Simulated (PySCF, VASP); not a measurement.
# CBr2ClF at 4 levels of theory: results, times and hardware

The system is CBr2ClF in a periodic box. A run at the G₀W₀@PBE0 level (5 atoms, 1×1×1 k mesh) needed 68 s in PySCF, on 2 threads of an Intel Xeon at 2.7 GHz, building on an earlier run.

Cell: 5 atoms, edges of 12.000 Å, angles of 90°. Single points, run with PySCF 2.14.0. Settings: Gaussian basis 6-31g* (all-electron); a 1×1×1 k mesh; no spin polarisation; integrals read from an earlier run. Each one ran with 2 threads of an Intel Xeon at 2.7 GHz.

| Method | Gap (eV) | Correlation energy (eV/atom) | Wall time | Notes |
| --- | --- | --- | --- | --- |
| RPA@PBE | – | −7.271 | 80 s | 25 frozen bands; time includes a second solve with a finite-size correction |
| G₀W₀@PBE0 | 10.49 | – | 68 s | 25 frozen bands |

No cost ratio is given, because of a start from an earlier run. The 10.49 eV of G₀W₀@PBE0 is a quasiparticle gap; its starting point has 6.37 eV.

Cell: 5 atoms, edges of 12.000 Å, angles of 90°. Its atoms' positions may differ from those above. Single points with forces and stress, run with VASP 6.6.1. Settings: plane waves to 520 eV with PAW (Br, C, Cl, F); a 1×1×1 k mesh; no spin polarisation. Hardware for each run: 1 MPI rank on an Intel Xeon Platinum 8559C (Emerald Rapids).

| Method | Gap (eV) | Largest force (eV/Å) | Notes |
| --- | --- | --- | --- |
| PBE | 4.13 | 1.233 |  |
| HSE06 | 5.63 | 0.551 | PRECFOCK = Fast; also fields on a grid |

The gap is 1.50 eV wider with HSE06 than with PBE. The forces show that the atoms are well away from equilibrium.

The G₀W₀@PBE0 run was launched with `OMP_NUM_THREADS=2 python -u run.py > log`.

Each time is the wall time of a single run on a shared host, where other jobs can slow it. Gaps lie between the cell's highest filled and lowest empty level on the k mesh. Results belong to these settings; their convergence is not shown here.
